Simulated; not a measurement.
# The cost of calculations on SiIF2

SiIF2 (SMILES F[Si+](F)I) has 4 atoms, and is taken here with a charge of +1 and with spin multiplicity 1. A run at the CCSD(T)/def2-TZVPP level (154 basis functions) finished in 14 s, on 2 threads of an Intel Xeon Platinum 8488C (Sapphire Rapids). Every run below took under a minute.

Neighbour distances: Si–I 2.29 Å, Si–F 1.54 Å. Single points, run with an electronic-structure code. Settings: def2-TZVPP (154 functions); core potential. Each one ran with 2 threads of an Intel Xeon Platinum 8488C (Sapphire Rapids).
- PBE-D4: 0.90 s; energy −786.47304 hartree
- r²SCAN-D4: 1.9 s; energy −786.82677 hartree
- B3LYP-D4: 1.6 s; energy −786.93006 hartree
- PBE0-D4: 1.4 s; energy −786.51824 hartree, HOMO–LUMO gap 6.23 eV
- ωB97M-V: 4.6 s; energy −786.73810 hartree
- CCSD(T) (11 frozen orbitals): 14 s; energy −785.50623 hartree, correlation energy −1.08265 hartree

On like hardware and at like settings, ωB97M-V took about 2.4 times as long as r²SCAN-D4, and CCSD(T) about 7.1 times.

The CCSD(T) run was launched with `dft run in.yaml --threads 2 --pin off --events-out ev --progress --plain --max-ram 4352MiB`.

Each time is the wall time of a single run on a host shared with other jobs, which makes it rough. The times of the program are those of a development build of December 2026. Unless noted, its times include a search for a lower state from other starts. The results hold for the settings shown, and need not be converged.
